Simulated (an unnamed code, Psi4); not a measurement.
Timings for TeCl2: PBE, CCSD(T) and more

TeCl2 (SMILES Cl[Te]Cl) has 3 atoms, and is taken here as neutral and with spin multiplicity 3, which need not be its ground state. A run at the CCSD(T)/def2-SVP level (62 basis functions) needed 49 s in Psi4, on 1 thread of an Intel Xeon Platinum 8259CL (Cascade Lake).

Neighbour distances: Te–Cl 2.33 Å. Single points, run with Psi4 1.11. Settings: def2-SVP (62 functions); unrestricted; core potential. Hardware for each run: 1 thread of an Intel Xeon Platinum 8259CL (Cascade Lake).

Method   Energy (hartree)  Correlation energy (hartree)  Dipole (D)  Wall time  Notes
PBE      −1187.70630       –                             1.72        12 s
TPSS     −1188.02851       –                             1.85        33 s       also forces
HF       −1185.63859       –                             3.41        4.8 s
MP2      −1186.00505       −0.36646                      –           6.0 s      14 frozen orbitals
CCSD     −1186.03733       −0.39874                      –           35 s       14 frozen orbitals
CCSD(T)  −1186.04879       −0.41020                      –           49 s       14 frozen orbitals

At the same numerical settings on the same kind of machine, CCSD(T) took about 8.1 times as long as MP2. MP2 gives 89 % of the correlation energy of CCSD(T).

Another geometry was used too. Neighbour distances: Te–Cl 2.32 Å. Single points with forces, run with the unnamed code. Settings: unrestricted. Hardware for each run: 2 threads of an AMD EPYC 7R13 (Zen 3).

Method    Basis                         Energy (hartree)  Dipole (D)  Notes
PBE0      ANO-RCC-VTZP (136 functions)  −7716.35828       2.01
PBE-QIDH  def2-SVPD (89 functions)      −1187.31643       –           14 frozen orbitals; core potential

The CCSD(T)/def2-SVP run was launched with:
    python run.py

Each time is the wall time of a single run on a host shared with other jobs, which makes it rough. Results belong to these settings; their convergence is not shown here.
